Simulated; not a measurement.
# C2H7OSc: results and run times by method

C2H7OSc has 11 atoms, and is taken here as neutral and with spin multiplicity 1. A run at the r²SCAN-D4/def2-SVP level (108 basis functions) needed 2.7 s, on 2 threads of an Arm Neoverse V2. Every run below took under ten seconds.

Neighbour distances include: Sc–C 2.55 Å, C–O 1.28 Å, C–C 1.48 Å, Sc–H 1.80 to 1.81 Å. Single points, run with an electronic-structure code. Each run used 2 threads of an Arm Neoverse V2.

| Method | Basis | Energy (hartree) | HOMO–LUMO gap (eV) | Wall time | Notes |
| --- | --- | --- | --- | --- | --- |
| r²SCAN-D4 | def2-SVP (108 functions) | −915.87271 | 1.78 | 2.7 s | no search from other starts |
| HF | STO-3G (40 functions) | −904.78064 | – | 0.87 s |  |

No ratio is drawn from the two times, since the runs differ in settings.

The r²SCAN-D4/def2-SVP run was launched with `dft run input.yaml --threads 2 --pin off --max-ram 5220MiB --events-out events.jsonl --progress --plain --runs-dir runs`.

Times are wall-clock times, each measured once on a shared host, where other jobs can slow it. The times of the program are those of a development build of December 2026. Unless noted, its times include a search for a lower state from other starts. The results hold for the settings shown, and need not be converged.
